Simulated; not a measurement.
# What HF and r²SCAN cost for CH2AlKSi

CH2AlKSi (SMILES [CH]1=[SiH][K-][Al+]1) has 6 atoms, and is taken here as neutral and with spin multiplicity 1. A run at the r²SCAN-D4/def2-SVP level (84 basis functions) needed 0.98 s, on 2 threads of an Intel Xeon Platinum 8581C (Emerald Rapids). Every run below took under ten seconds.

Neighbour distances include: K–Si 3.09 Å, K–Al 3.25 Å, Si–C 1.81 Å, Al–C 1.90 Å. Single points, computed with an electronic-structure code. Hardware for each run: 2 threads of an Intel Xeon Platinum 8581C (Emerald Rapids).
- r²SCAN-D4 (def2-SVP, 84 functions; no search from other starts): 0.98 s; energy −1170.70470 hartree
- HF (STO-3G, 38 functions): 0.12 s; energy −1156.10631 hartree

No ratio is drawn from the two times, since the runs differ in settings.

The r²SCAN-D4/def2-SVP run was launched with `dft run input.yaml --threads 2 --pin off --max-ram 4350MiB --events-out events.jsonl --progress --plain --runs-dir runs`.

Times are wall-clock times, each measured once on a shared host, where other jobs can slow it. The times of the program are those of a development build of December 2026. Unless noted, its times include a search for a lower state from other starts. The results hold for the settings shown, and need not be converged.
